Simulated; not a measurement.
# What MP2 and CCSD(T) cost for C2FO2

C2FO2 (SMILES F[C]1O[C]O1) has 5 atoms, and is taken here as neutral and with spin multiplicity 2. A run at the CCSD(T)/def2-SVP level (70 basis functions) finished in 36 s, on 1 thread of an AMD EPYC (Zen 3). Every run below took under a minute.

Neighbour distances: C–F 1.29 Å, C–O 1.27 to 1.57 Å. Single points, computed with an electronic-structure code. Settings: unrestricted. Each run used 1 thread of an AMD EPYC (Zen 3).
- MP2 (def2-TZVPP, 155 functions; 5 frozen orbitals): 13 s; energy −325.83809 hartree, correlation energy −0.97177 hartree
- CCSD(T) (def2-SVP, 70 functions; 5 frozen orbitals): 36 s; energy −325.26639 hartree, correlation energy −0.80703 hartree

No ratio is drawn from the two times, since the runs differ in settings.

The CCSD(T)/def2-SVP run was launched with `dft run input.yaml --threads 1 --pin off --max-ram 2610MiB --events-out events.jsonl --progress --plain --runs-dir runs`.

Each time is the wall time of a single run on a host shared with other jobs, which makes it rough. The program was a development build of December 2026, and later builds may differ in speed. Unless noted, its times include a search for a lower state from other starts. The results hold for the settings shown, and need not be converged.
